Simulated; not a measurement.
# ZrNH2ClF3: results and run times by method

ZrNH2ClF3 has 8 atoms, and is taken here as neutral and with spin multiplicity 2. A geometry optimisation at the B3LYP-D4/def2-SVP level (115 basis functions) finished in 43 s, on 4 threads of an Arm Neoverse V2. Every run below took under a minute.

Neighbour distances at the start: Zr–Cl 2.38 Å, Zr–F 1.91 to 1.96 Å, Zr–N 2.38 Å, N–H 1.03 Å. Geometry optimisation, run with an electronic-structure code. Settings: def2-SVP (115 functions); unrestricted; core potential. B3LYP-D4 took 43 s on 4 threads of an Arm Neoverse V2. Result: energy −862.65352 hartree, dipole 4.60 D.

Neighbour distances at the start: Zr–Cl 2.55 Å, Zr–F 1.91 to 2.04 Å, Zr–N 2.06 Å, N–H 1.03 Å. Geometry optimisation, computed with an electronic-structure code. Settings: def2-SVP (115 functions); unrestricted; core potential. PBE-D4 took 57 s on 4 threads of an Arm Neoverse V1. Result: energy −862.09930 hartree, dipole 4.06 D.

The B3LYP-D4 run was launched with `dft run input.yaml --threads 4 --pin off --max-ram 5120MiB --backend cpu --events-out ev --progress --plain --runs-dir out`.

Each time is the wall time of a single run on a host shared with other jobs, which makes it rough. The times of the program are those of a development build of December 2026. Unless noted, its times include a search for a lower state from other starts. The results hold for the settings shown, and need not be converged.
